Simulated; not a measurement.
# C2H7NOSn: results and run times by method

C2H7NOSn (SMILES CC[O][Sn][NH2]) has 12 atoms, and is taken here as neutral and with spin multiplicity 1. A run at the CCSD(T)/def2-SVP level (117 basis functions) took 14 s, on 2 threads of an Intel Xeon Platinum 8375C (Ice Lake). Every run below took under a minute.

Neighbour distances include: Sn–O 2.01 Å, Sn–N 2.04 Å, C–O 1.39 Å, C–C 1.52 Å. Single points, computed with an electronic-structure code. Settings: core potential. Hardware for each run: 2 threads of an Intel Xeon Platinum 8375C (Ice Lake).

| Method | Basis | Energy (hartree) | Correlation energy (hartree) | Wall time | Notes |
| --- | --- | --- | --- | --- | --- |
| MP2 | def2-TZVPP (272 functions) | −423.71315 | −1.12136 | 7.5 s | 8 frozen orbitals |
| CCSD(T) | def2-SVP (117 functions) | −423.14829 | −0.81735 | 14 s | 8 frozen orbitals |

No ratio is drawn from the two times, since the runs differ in settings.

Another geometry was used too. Neighbour distances include: Sn–O 2.04 Å, Sn–N 2.06 Å, C–O 1.39 Å, C–C 1.52 Å. Single point, run with an electronic-structure code. Settings: def2-SVP (117 functions); no search from other starts; core potential. r²SCAN-D4 took 1.8 s on 2 threads of an Intel Xeon Platinum 8375C (Ice Lake). Result: energy −424.52576 hartree, HOMO–LUMO gap 3.65 eV.

The CCSD(T)/def2-SVP run was launched with `dft run input.yaml --threads 2 --pin off --max-ram 5220MiB --events-out events.jsonl --progress --plain --runs-dir runs`.

Each time is the wall time of a single run on a shared host, where other jobs can slow it. The program was a development build of December 2026, and later builds may differ in speed. Unless noted, its times include a search for a lower state from other starts. The results hold for the settings shown, and need not be converged.
